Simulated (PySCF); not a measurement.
# C6H9: results and run times by method

C6H9 (SMILES [CH2]CCC#CC) has 15 atoms, and is taken here as neutral and with spin multiplicity 2. A run at the B3LYP-D3(BJ)/def2-TZVP level (240 basis functions) took 57 s in PySCF, on 1 thread of an Intel Xeon at 2.5 GHz.

Neighbour distances: C–C 1.20 to 1.56 Å, C–H 1.07 to 1.09 Å. Single points, run with PySCF 2.14.0 (with in-house routines). Settings: unrestricted; density fitting. Each one ran with 1 thread of an Intel Xeon at 2.5 GHz.
- B3LYP-D3(BJ) (def2-TZVP, 240 functions): 57 s; energy −234.04424 hartree, dipole 0.28 D
- BHandHLYP (def2-SV(P), 102 functions): 22 s; energy −233.58706 hartree, dipole 0.23 D

No cost ratio is given, since the runs differ in settings.

Each time is the wall time of a single run on a host shared with other jobs, which makes it rough. The results hold for the settings shown, and need not be converged.
